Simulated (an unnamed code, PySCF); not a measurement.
# The cost of calculations on C3H11BN2

C3H11BN2 (SMILES CCNB(C)N) has 17 atoms, and is taken here as neutral and with spin multiplicity 1. A run at the CCSD(T)/def2-SVP level (139 basis functions) needed 22 s in the unnamed code, on 4 threads of an Arm Neoverse V1.

Neighbour distances include: C–N 1.44 Å, C–C 1.53 Å, B–N 1.40 to 1.41 Å, B–C 1.60 Å. NMR calculations with field gradients, computed with PySCF 2.14.0 (with in-house routines). Settings: pcSseg-1 (157 functions); density fitting. Each run used 1 thread of an Arm Neoverse V1.
- OPBE (also fields on a grid): mean C shielding 166.2 ppm, mean H shielding 30.20 ppm, HOMO–LUMO gap 5.67 eV
- PBE0: mean C shielding 165.6 ppm, mean H shielding 30.28 ppm, HOMO–LUMO gap 7.64 eV

Another geometry was used too. Neighbour distances include: C–N 1.44 Å, C–C 1.52 Å, B–N 1.42 Å, B–C 1.59 Å. Single points, run with the unnamed code. Each one ran with 4 threads of an Arm Neoverse V1.
- MP2 (def2-TZVPP, 340 functions; 6 frozen orbitals): 6.9 s; energy −254.84597 hartree, correlation energy −1.05821 hartree
- CCSD(T) (def2-SVP, 139 functions; 6 frozen orbitals): 22 s; energy −254.46113 hartree, correlation energy −0.95624 hartree

No cost ratio is given, since the runs differ in settings.

Neighbour distances include: C–N 1.44 Å, C–C 1.53 Å, B–N 1.40 to 1.41 Å, B–C 1.60 Å. Single point, computed with the unnamed code. Settings: def2-SVP (139 functions); no search from other starts. r²SCAN-D4 took 1.7 s on 4 threads of an Arm Neoverse V1. Result: energy −255.04482 hartree.

The CCSD(T)/def2-SVP run was launched with `dft run input.yaml --threads 4 --pin off --max-ram 7830MiB --events-out events.jsonl --progress --plain --runs-dir runs`.

Times are wall-clock times, each measured once on a shared host, where other jobs can slow it. The times of the unnamed code are those of a development build of December 2026. Unless noted, its times include a search for a lower state from other starts. The results hold for the settings shown, and need not be converged.
